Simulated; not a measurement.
# Timings for C4H5NO3S: r²SCAN, CCSD(T) and more

C4H5NO3S (SMILES O=S(=O)(O)c1ccc[nH]1) has 14 atoms, and is taken here as neutral and with spin multiplicity 1. A run at the CCSD(T)/def2-SVP level (155 basis functions) finished in 39 s, on 4 threads of an Intel Xeon Platinum 8259CL (Cascade Lake). Every run below took under a minute.

Neighbour distances include: S–O 1.45 to 1.62 Å, C–S 1.73 Å, C–N 1.36 to 1.37 Å, C–C 1.38 to 1.41 Å. Single points, run with an electronic-structure code. Each one ran with 4 threads of an Intel Xeon Platinum 8259CL (Cascade Lake).
- MP2 (def2-TZVPP, 360 functions; 13 frozen orbitals): 12 s; energy −832.83466 hartree, correlation energy −1.74031 hartree
- CCSD(T) (def2-SVP, 155 functions; 13 frozen orbitals): 39 s; energy −831.84431 hartree, correlation energy −1.46769 hartree

No cost ratio is given, since the runs differ in settings.

Another geometry was used too. Neighbour distances include: S–O 1.43 to 1.62 Å, C–S 1.75 Å, C–N 1.35 to 1.36 Å, C–C 1.37 to 1.41 Å. Single point, computed with an electronic-structure code. Settings: def2-SVP (155 functions); no search from other starts. r²SCAN-D4 took 2.0 s on 4 threads of an Intel Xeon Platinum 8259CL (Cascade Lake). Result: energy −833.27430 hartree.

The CCSD(T)/def2-SVP run was launched with `dft run input.yaml --threads 4 --pin off --max-ram 7830MiB --events-out events.jsonl --progress --plain --runs-dir runs`.

Times are wall-clock times, each measured once on a shared host, where other jobs can slow it. The times of the program are those of a development build of December 2026. Unless noted, its times include a search for a lower state from other starts. Results belong to these settings; their convergence is not shown here.
